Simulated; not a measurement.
# Timings for C5H10N2: HF and r²SCAN

C5H10N2 (SMILES CC1(C=N)CCN1) has 17 atoms, and is taken here as neutral and with spin multiplicity 1. A run at the r²SCAN-D4/def2-SVP level (148 basis functions) finished in 1.6 s, on 4 threads of an Arm Neoverse V2.

Neighbour distances: C–N 1.25 to 1.47 Å, C–C 1.50 to 1.55 Å, N–H 1.01 to 1.02 Å, C–H 1.09 to 1.10 Å. Single points, run with an electronic-structure code. Each one ran with 4 threads of an Arm Neoverse V2.
- r²SCAN-D4 (def2-SVP, 148 functions; no search from other starts): 1.6 s; energy −305.59287 hartree
- HF (STO-3G, 45 functions): 0.16 s; energy −300.27524 hartree

No cost ratio is given, since the runs differ in settings.

The r²SCAN-D4/def2-SVP run was launched with `dft run input.yaml --threads 4 --pin off --max-ram 7830MiB --events-out events.jsonl --progress --plain --runs-dir runs`.

Times are wall-clock times, each measured once on a shared host, where other jobs can slow it. The program was a development build of December 2026, and later builds may differ in speed. Unless noted, its times include a search for a lower state from other starts. The results hold for the settings shown, and need not be converged.
